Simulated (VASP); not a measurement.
# TaGaNS2: results and run times by method

The system is an interface cell of composition TaGaNS2. A run at the HSE06 level (5 atoms, 6×6×1 k mesh) took 81 min in VASP, with 1 MPI rank on an Intel Xeon.

Cell: 5 atoms, edges of 3.259, 3.259 and 21.320 Å, angles of 90°, 90° and 120°. Single points with forces, stress and fields on a grid, computed with VASP 6.6.1. Settings: plane waves to 520 eV with PAW (Ga_d, N, S, Ta_pv); no spin polarisation. Hardware for each run: 1 MPI rank on an Intel Xeon.

| Method | k mesh | Gap (eV) | Largest force (eV/Å) | Wall time |
| --- | --- | --- | --- | --- |
| PBE-D3(BJ) | 12×12×1 | none | 0.006 | 2.9 min |
| HSE06 | 6×6×1 | none | 0.417 | 81 min |

No cost ratio is given, since the runs differ in settings. The time of HSE06 includes a first step with PBE, which took 40 s.

Each step of the HSE06 run was launched with `mpirun -np 1 vasp_std > vasp.out`.

Times are wall-clock times, each measured once on a host shared with other jobs, which makes it rough. Results belong to these settings; their convergence is not shown here.
